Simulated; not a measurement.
# How long does RPA@HSE06 take for C12H9IO?

C12H9IO has 23 atoms, and is taken here as neutral and with spin multiplicity 1. A run at the RPA@HSE06/def2-mTZVP level (315 basis functions) took 36 s, on 4 threads of an Arm Neoverse V2. Every run below took under a minute.

Neighbour distances include: O–I 2.15 Å, C–I 2.11 to 2.18 Å, C–C 1.38 to 1.47 Å, O–H 0.97 Å. Single points, run with an electronic-structure code. Settings: no search from other starts. Each one ran with 4 threads of an Arm Neoverse V2.

| Method | Basis | Energy (hartree) | Correlation energy (hartree) | HOMO–LUMO gap (eV) | Dipole (D) | Wall time | Notes |
| --- | --- | --- | --- | --- | --- | --- | --- |
| PBE-D4 | def2-TZVP (507 functions) | −835.10321 | – | 3.44 | – | 13 s | core potential; started from an earlier run |
| B97M-V | def2-TZVP (507 functions) | −835.74513 | – | 3.92 | – | 49 s | core potential; started from an earlier run |
| r²SCAN-D4 | def2-TZVP (507 functions) | −835.57100 | – | 3.77 | 3.05 | 28 s | core potential; started from an earlier run; also forces |
| HF | STO-3G (101 functions) | −7378.36808 | – | 10.22 | – | 1.4 s |  |
| BHLYP-D4 | def2-TZVP (507 functions) | −835.39050 | – | 6.94 | – | 46 s | core potential; started from an earlier run |
| PBE0-D4 | def2-TZVP (507 functions) | −835.14999 | – | 5.32 | 3.20 | 45 s | core potential; started from an earlier run; also forces |
| MP2 | def2-SVP (253 functions) | −832.52887 | −1.89442 | – | – | 11 s | 17 frozen orbitals; core potential; started from an earlier run |

No ratio to PBE-D4/def2-TZVP is drawn for the higher levels, because of different settings or a start from an earlier run.

Another geometry was used too. Neighbour distances include: O–I 2.19 Å, C–I 2.11 to 2.12 Å, C–C 1.25 to 1.49 Å, O–H 0.98 Å. The geometry need not be a minimum. Single point, computed with an electronic-structure code. Settings: def2-mTZVP (315 functions); no search from other starts; core potential. RPA@HSE06 (17 frozen orbitals) took 36 s on 4 threads of an Arm Neoverse V2. Result: energy −833.75749 hartree, correlation energy −2.77606 hartree.

The RPA@HSE06/def2-mTZVP run was launched with `dft run in.yaml --threads 4 --pin off --events-out ev --progress --plain --max-ram 6963MiB`.

Times are wall-clock times, each measured once on a shared host, where other jobs can slow it. The times of the program are those of a development build of December 2026. Results belong to these settings; their convergence is not shown here.
